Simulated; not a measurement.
What PBEsol and HSE06 cost for TiSn3O8

The system is a periodic cell of composition TiSn3O8. A run at the HSE06 level (72 atoms, 1×1×1 shifted k mesh) needed 36 s, on one NVIDIA H100 GPU and 4 threads of an AMD EPYC 7R13 (Zen 3). Every run below took under a minute.

Cell: 72 atoms, space group P1, edges of 9.450, 9.456 and 9.448 Å, angles of 90°, 11.73 Å³ per atom. Single point with forces, populations and analysis of states, computed with an electronic-structure code. Settings: plane waves to 420 eV with PAW; a 1×1×1 shifted k mesh; no spin polarisation; symmetry off. HSE06 took 36 s on one NVIDIA H100 GPU and 4 threads of an AMD EPYC 7R13 (Zen 3). Result: gap 4.21 eV, largest force 0.192 eV/Å.

Starting cell: 72 atoms, space group P1, edges of 9.449, 9.449 and 9.431 Å, angles of 90°, 11.70 Å³ per atom. Relaxation of the atoms and part of the cell, computed with an electronic-structure code. Further output: populations and fields on a grid. Settings: plane waves to 420 eV with PAW; a 1×1×1 shifted k mesh; no spin polarisation; symmetry off. PBEsol took 24 s on one NVIDIA H100 GPU and 4 threads of an AMD EPYC 7R13 (Zen 3). Result: relaxed volume 11.73 Å³/atom, gap 2.41 eV.

The HSE06 run was launched with:
    dft run in.yaml --threads 4 --pin off --max-ram 61750MiB --runs-dir r --events-out ev --progress --plain --backend cuda --devices 0, --max-vram 37GiB

Times are wall-clock times, each measured once on a shared host, where other jobs can slow it. Other jobs may have used the GPU too. The program was a development build of December 2026, and later builds may differ in speed. Gaps are read on the k mesh, which can miss the band edges. The results hold for the settings shown, and need not be converged.
